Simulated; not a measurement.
What HF and r²SCAN cost for CH2BrInSi

CH2BrInSi (SMILES C=[Si-][In+][Br]) has 6 atoms, and is taken here as neutral and with spin multiplicity 3, which need not be its ground state. A run at the r²SCAN-D4/def2-SVP level (100 basis functions) finished in 13 s, on 1 thread of an AMD EPYC 7R43 (Zen 3).

Neighbour distances: In–Br 2.71 Å, In–Si 2.87 Å, Si–C 1.88 Å, C–H 1.09 Å. Single points, computed with an electronic-structure code. Settings: unrestricted. Hardware for each run: 1 thread of an AMD EPYC 7R43 (Zen 3).

Method     Basis                     Energy (hartree)  Wall time  Notes
r²SCAN-D4  def2-SVP (100 functions)  −3092.63430       13 s       no search from other starts; core potential
HF         STO-3G (61 functions)     −8551.63413       9.9 s

No cost ratio is given, since the runs differ in settings.

The r²SCAN-D4/def2-SVP run was launched with:
    dft run input.yaml --threads 1 --pin off --max-ram 2610MiB --events-out events.jsonl --progress --plain --runs-dir runs

Times are wall-clock times, each measured once on a host shared with other jobs, which makes it rough. The program was a development build of December 2026, and later builds may differ in speed. Unless noted, its times include a search for a lower state from other starts. The results hold for the settings shown, and need not be converged.
